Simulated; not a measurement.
# What HF and r²SCAN cost for CH5AlBCaCl

CH5AlBCaCl has 10 atoms, and is taken here as neutral and with spin multiplicity 1. A run at the r²SCAN-D4/def2-SVP level (113 basis functions) finished in 3.3 s, on 2 threads of an Arm Neoverse V1. Every run below took under ten seconds.

Neighbour distances include: Ca–Cl 2.80 Å, Ca–Al 2.82 Å, Al–Cl 2.09 Å, Ca–C 2.84 Å. Single points, computed with an electronic-structure code. Each run used 2 threads of an Arm Neoverse V1.

| Method | Basis | Energy (hartree) | Wall time | Notes |
| --- | --- | --- | --- | --- |
| r²SCAN-D4 | def2-SVP (113 functions) | −1445.70130 | 3.3 s | no search from other starts |
| HF | STO-3G (46 functions) | −1428.21612 | 0.26 s |  |

No cost ratio is given, since the runs differ in settings.

The r²SCAN-D4/def2-SVP run was launched with `dft run input.yaml --threads 2 --pin off --max-ram 4350MiB --events-out events.jsonl --progress --plain --runs-dir runs`.

Each time is the wall time of a single run on a host shared with other jobs, which makes it rough. The times of the program are those of a development build of December 2026. Unless noted, its times include a search for a lower state from other starts. The results hold for the settings shown, and need not be converged.
